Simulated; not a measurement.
# What PBE and HSE06 cost for CaWO4

The system is a crystal of composition CaWO4. A run at the HSE06 level (12 atoms, 4×4×4 k mesh) took 2.2 min, on 4 threads of an AMD EPYC 9R45 (Zen 5). Every run below took under five minutes.

Cell: 12 atoms, space group I4_1/a, edges of 6.774, 6.774 and 5.242 Å, angles of 112.8°, 112.8° and 113.7°, 12.99 Å³ per atom. Single points with forces, stress and bands on a path, run with an electronic-structure code. Settings: no spin polarisation. Each run used 4 threads of an AMD EPYC 9R45 (Zen 5).

| Method | Basis | k mesh | Gap (eV) | Pressure (GPa) | Largest force (eV/Å) | Wall time | Notes |
| --- | --- | --- | --- | --- | --- | --- | --- |
| PBE | PAW, 420 eV | 6×6×8 | 4.20 | 5.0 | 0.465 | 7.6 s | also fields on a grid |
| r²SCAN | PAW, 500 eV | 6×6×8 | 4.60 | 0.0 | 0.004 | 12 s |  |
| HF | PAW, 420 eV | 4×4×4 | 14.18 | −3.3 | 1.828 | 2.7 min |  |
| HSE06 | PAW, 420 eV | 4×4×4 | 5.71 | −1.0 | 0.459 | 2.2 min |  |
| PBE0 | PAW, 420 eV | 4×4×4 | 6.49 | −1.0 | 0.446 | 2.2 min |  |

With matching settings and hardware, PBE0 took about 0.80 times as long as HF. A ratio under one can come from fewer iterations or a quieter host.

Starting cell: 12 atoms, space group I4_1/a, edges of 6.783 Å, angles of 134.4°, 134.4° and 66.4°, 13.06 Å³ per atom. Relaxations of cell and atoms, run with an electronic-structure code. Further output: fields on a grid. Settings: a 6×6×6 k mesh; no spin polarisation. Each one ran with 8 threads of an Arm Neoverse V1.

| Method | Basis | Relaxed volume (Å³/atom) | Gap (eV) | Wall time |
| --- | --- | --- | --- | --- |
| PBE | PAW, 420 eV | 13.50 | 4.12 | 24 s |
| r²SCAN | PAW, 500 eV | 12.99 | 4.60 | 38 s |

No ratio is drawn from the two times, since the runs differ in settings.

The HSE06 run was launched with `dft run input.yaml --threads 4 --pin off --max-ram 7372MiB --backend cpu --events-out ev --progress --plain --runs-dir out`.

Times are wall-clock times, each measured once on a shared host, where other jobs can slow it. The times of the program are those of a development build of December 2026. Gaps are read on the k mesh, which can miss the band edges. The results hold for the settings shown, and need not be converged.
